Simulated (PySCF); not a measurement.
# How long does B3LYP take for C3H2BrNSSe?

C3H2BrNSSe (SMILES [SeH]c1cc(Br)ns1) has 9 atoms, and is taken here as neutral and with spin multiplicity 1. A run at the B3LYP/def2-SVP level (148 basis functions) took 22 s in PySCF, on 1 thread of an Intel Xeon at 2.5 GHz. Every run below took under five minutes.

Neighbour distances include: C–Br 1.88 Å, C–Se 1.88 Å, N–S 1.62 Å, C–S 1.74 Å. NMR calculation, run with PySCF 2.14.0 (with in-house routines). Settings: pcSseg-1 (184 functions); density fitting; continuum solvent, acetone. WP04 took 59 s on 1 thread of an Intel Xeon at 2.5 GHz. Result: mean C shielding 16.4 ppm, mean H shielding 26.17 ppm, HOMO–LUMO gap 4.50 eV.

The geometry is the same as above. Single point, computed with PySCF 2.14.0 (with in-house routines). Settings: def2-SVP (148 functions); density fitting; continuum solvent, acetone. B3LYP took 22 s on 1 thread of an Intel Xeon at 2.5 GHz. Result: energy −5543.36720 hartree, HOMO–LUMO gap 5.17 eV, dipole 3.99 D.

Each time is the wall time of a single run on a shared host, where other jobs can slow it. The results hold for the settings shown, and need not be converged.
